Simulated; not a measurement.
# GaSnSiH3O at 3 levels of theory: results, times and hardware

GaSnSiH3O has 7 atoms, and is taken here as neutral and with spin multiplicity 1. A run at the CCSD(T)/def2-SVP level (105 basis functions) needed 12 s, on 2 threads of an Intel Xeon Platinum 8259CL (Cascade Lake). Every run below took under a minute.

Neighbour distances include: Sn–Si 2.68 Å, Ga–O 1.82 Å, Si–O 1.66 Å, Sn–H 1.79 Å. Single points, run with an electronic-structure code. Settings: core potential. Hardware for each run: 2 threads of an Intel Xeon Platinum 8259CL (Cascade Lake).
- PBE0 (def2-TZVPD, 220 functions; also forces): 11 s; energy −2505.32084 hartree, HOMO–LUMO gap 2.91 eV, dipole 0.90 D
- MP2 (def2-TZVPP, 213 functions; 19 frozen orbitals): 9.3 s; energy −2503.11426 hartree, correlation energy −0.86257 hartree
- CCSD(T) (def2-SVP, 105 functions; 19 frozen orbitals): 12 s; energy −2502.40632 hartree, correlation energy −0.61214 hartree

No ratio to PBE0/def2-TZVPD is drawn for MP2/def2-TZVPP or CCSD(T)/def2-SVP, since the runs differ in settings.

The CCSD(T)/def2-SVP run was launched with `dft run input.yaml --threads 2 --pin off --max-ram 4350MiB --events-out events.jsonl --progress --plain --runs-dir runs`.

Each time is the wall time of a single run on a host shared with other jobs, which makes it rough. The times of the program are those of a development build of December 2026. Unless noted, its times include a search for a lower state from other starts. Results belong to these settings; their convergence is not shown here.
